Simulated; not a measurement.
The cost of calculations on C4H3N

C4H3N has 8 atoms, and is taken here as neutral and with spin multiplicity 1. A run at the CCSD(T)/def2-TZVPP level (197 basis functions) needed 98 s, on 2 threads of an Intel Xeon Platinum 8259CL (Cascade Lake). Every run below took under five minutes.

Neighbour distances: C–N 1.28 Å, C–C 1.25 to 1.39 Å, N–H 1.02 Å, C–H 1.09 to 1.10 Å. Single points, computed with an electronic-structure code. Settings: def2-TZVPP (197 functions). Each one ran with 2 threads of an Intel Xeon Platinum 8259CL (Cascade Lake).

Method     Energy (hartree)  Correlation energy (hartree)  HOMO–LUMO gap (eV)  Wall time  Notes
PBE-D4     −208.60014        –                             –                   3.7 s
r²SCAN-D4  −208.73103        –                             –                   6.5 s
B3LYP-D4   −208.86778        –                             –                   3.5 s
PBE0-D4    −208.59663        –                             2.51                3.8 s
ωB97M-V    −208.76820        –                             –                   12 s
CCSD(T)    −208.39251        −0.85250                      –                   98 s       5 frozen orbitals

With matching settings and hardware, r²SCAN-D4 took about 1.8 times as long as PBE-D4, ωB97M-V about 3.1 times and CCSD(T) about 26 times.

The CCSD(T) run was launched with:
    dft run in.yaml --threads 2 --pin off --events-out ev --progress --plain --max-ram 4352MiB

Times are wall-clock times, each measured once on a shared host, where other jobs can slow it. The program was a development build of December 2026, and later builds may differ in speed. Unless noted, its times include a search for a lower state from other starts. The results hold for the settings shown, and need not be converged.
